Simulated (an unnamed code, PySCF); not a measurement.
# How long does CCSD(T) take for CH4BGaO2?

CH4BGaO2 (SMILES [OH][Ga]1[BH]O[CH2]1) has 9 atoms, and is taken here as neutral and with spin multiplicity 1. A run at the CCSD(T)/def2-TZVPP level (228 basis functions) took 2.8 min in the unnamed code, on 4 threads of an Arm Neoverse V1.

Neighbour distances include: Ga–O 1.78 Å, Ga–C 2.05 Å, Ga–B 2.11 Å, C–O 1.46 Å. Single points, computed with the unnamed code.

| Method | Basis | Energy (hartree) | Correlation energy (hartree) | HOMO–LUMO gap (eV) | Dipole (D) | Wall time | Hardware | Notes |
| --- | --- | --- | --- | --- | --- | --- | --- | --- |
| LDA | def2-TZVPP (228 functions) | −2136.02312 | – | 2.98 | – | 1.4 s | 4 threads, Arm Neoverse V1 |  |
| BLYP-D4 | def2-TZVPP (228 functions) | −2140.80369 | – | 3.09 | – | 2.5 s | 4 threads, Arm Neoverse V1 |  |
| B97M-V | def2-TZVPP (228 functions) | −2140.36308 | – | 3.48 | – | 11 s | 4 threads, Arm Neoverse V1 |  |
| r²SCAN-D4 | def2-TZVPP (228 functions) | −2140.64611 | – | 3.50 | 1.79 | 5.5 s | 4 threads, Arm Neoverse V1 | also forces |
| HF | def2-SVP (108 functions) | −2137.44286 | – | 10.82 | 2.13 | 9.3 s | 1 thread, Arm Neoverse V1 | also forces |
| BHLYP-D4 | def2-TZVPP (228 functions) | −2140.63713 | – | 6.98 | – | 3.3 s | 4 threads, Arm Neoverse V1 |  |
| HSE06-D4 | def2-TZVPP (228 functions) | −2140.26512 | – | 4.30 | – | 3.4 s | 4 threads, Arm Neoverse V1 |  |
| PBE0-D4 | def2-TZVPP (228 functions) | −2140.27656 | – | 5.07 | – | 3.1 s | 4 threads, Arm Neoverse V1 |  |
| B2PLYP | def2-TZVPP (228 functions) | −2140.24944 | – | – | – | 5.5 s | 4 threads, Arm Neoverse V1 | 13 frozen orbitals |
| MP2 | def2-QZVPP (437 functions) | −2139.27175 | −1.26847 | – | – | 23 s | 4 threads, Arm Neoverse V1 | 13 frozen orbitals |
| RPA@PBE | def2-TZVPP (228 functions) | −2139.38517 | −1.50998 | – | – | 7.0 s | 4 threads, Arm Neoverse V1 | 13 frozen orbitals |
| CCSD(T) | def2-TZVPP (228 functions) | −2138.97342 | −1.02027 | – | – | 2.8 min | 4 threads, Arm Neoverse V1 | 13 frozen orbitals |

At the same numerical settings on the same kind of machine, B2PLYP/def2-TZVPP took about 4.1 times as long as LDA/def2-TZVPP, RPA@PBE/def2-TZVPP about 5.2 times and CCSD(T)/def2-TZVPP about 120 times. No ratio to LDA/def2-TZVPP is drawn for r²SCAN-D4/def2-TZVPP or MP2/def2-QZVPP, since the runs differ in settings.

The geometry is the same as above. Single points, computed with PySCF 2.14.0. Hardware for each run: 1 thread of an Intel Xeon at 2.5 GHz (Skylake/Cascade Lake).

| Method | Basis | Energy (hartree) | Correlation energy (hartree) | HOMO–LUMO gap (eV) | Dipole (D) | Notes |
| --- | --- | --- | --- | --- | --- | --- |
| TPSS | pcseg-2 (219 functions) | −2140.83265 | – | 3.32 | 1.82 | also forces |
| HF | def2-SVP (108 functions) | −2137.44286 | – | 10.82 | 2.13 | also forces |
| PBE0 | def2-SVP (108 functions) | −2139.76855 | – | 5.15 | 2.11 | also forces |
| B2PLYP | cc-pVDZ (103 functions) | −2140.03878 | – | – | – | 13 frozen orbitals |
| MP2 | 6-31G** (108 functions) | −2138.40202 | −0.82489 | – | – | 13 frozen orbitals; also forces |

No ratio to TPSS/pcseg-2 is drawn for PBE0/def2-SVP, B2PLYP/cc-pVDZ or MP2/6-31G**, since the runs differ in settings. A busy host probably lengthened the run of PBE0/def2-SVP.

The CCSD(T)/def2-TZVPP run was launched with `dft run in.yaml --threads 4 --pin off --events-out ev --progress --plain --max-ram 10444MiB`.

Each time is the wall time of a single run on a shared host, where other jobs can slow it. The unnamed code was a development build of December 2026, and later builds may differ in speed. Unless noted, its times include a search for a lower state from other starts. The results hold for the settings shown, and need not be converged.
